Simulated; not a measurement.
How long does r²SCAN take for AlBSiH?

AlBSiH (SMILES B#[Si][AlH+]) has 4 atoms, and is taken here with a charge of +1 and with spin multiplicity 1. A run at the r²SCAN-D4/def2-SVP level (55 basis functions) finished in 1.8 s, on 1 thread of an Intel Xeon 6975P-C (Granite Rapids). Every run below took under ten seconds.

Neighbour distances: Al–Si 2.46 Å, B–Si 1.84 Å, Al–H 1.58 Å. Single points, run with an electronic-structure code. Each run used 1 thread of an Intel Xeon 6975P-C (Granite Rapids).

Method     Basis                    Energy (hartree)  Wall time  Notes
r²SCAN-D4  def2-SVP (55 functions)  −556.55940        1.8 s      no search from other starts
HF         STO-3G (24 functions)    −549.08468        0.26 s

No ratio is drawn from the two times, since the runs differ in settings.

The r²SCAN-D4/def2-SVP run was launched with:
    dft run input.yaml --threads 1 --pin off --max-ram 2610MiB --events-out events.jsonl --progress --plain --runs-dir runs

Each time is the wall time of a single run on a shared host, where other jobs can slow it. The times of the program are those of a development build of December 2026. Unless noted, its times include a search for a lower state from other starts. Results belong to these settings; their convergence is not shown here.
